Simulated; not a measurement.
# What PBE and MP2 cost for Sn4Te3

Sn4Te3 has 7 atoms, and is taken here as neutral and with spin multiplicity 1. A run at the MP2/def2-SVP level (182 basis functions) needed 12 s, on 4 threads of an Arm Neoverse V1, building on an earlier run.

Neighbour distances: Sn–Te 2.72 to 2.99 Å, Sn–Sn 3.02 to 3.08 Å. Single points, computed with an electronic-structure code. Settings: no search from other starts; core potential; started from an earlier run. Each run used 4 threads of an Arm Neoverse V1.

| Method | Basis | Energy (hartree) | Correlation energy (hartree) | HOMO–LUMO gap (eV) | Dipole (D) | Wall time | Notes |
| --- | --- | --- | --- | --- | --- | --- | --- |
| LDA | def2-TZVP (350 functions) | −1659.17794 | – | 1.25 | – | 6.0 s |  |
| PBE-D4 | def2-TZVP (350 functions) | −1661.63668 | – | 1.28 | 1.52 | 13 s | also forces |
| r²SCAN-D4 | def2-TZVP (350 functions) | −1662.26047 | – | 1.44 | – | 22 s |  |
| PBE0-D4 | def2-TZVP (350 functions) | −1661.69922 | – | 2.47 | – | 33 s |  |
| MP2 | def2-SVP (182 functions) | −1655.39020 | −0.75286 | – | – | 12 s | 28 frozen orbitals |

No ratio to PBE-D4/def2-TZVP is drawn for r²SCAN-D4/def2-TZVP, PBE0-D4/def2-TZVP or MP2/def2-SVP, since the runs differ in settings.

The MP2/def2-SVP run was launched with `dft run in.yaml --threads 4 --pin off --events-out ev --progress --plain --max-ram 4787MiB`.

Times are wall-clock times, each measured once on a shared host, where other jobs can slow it. The program was a development build of December 2026, and later builds may differ in speed. Results belong to these settings; their convergence is not shown here.
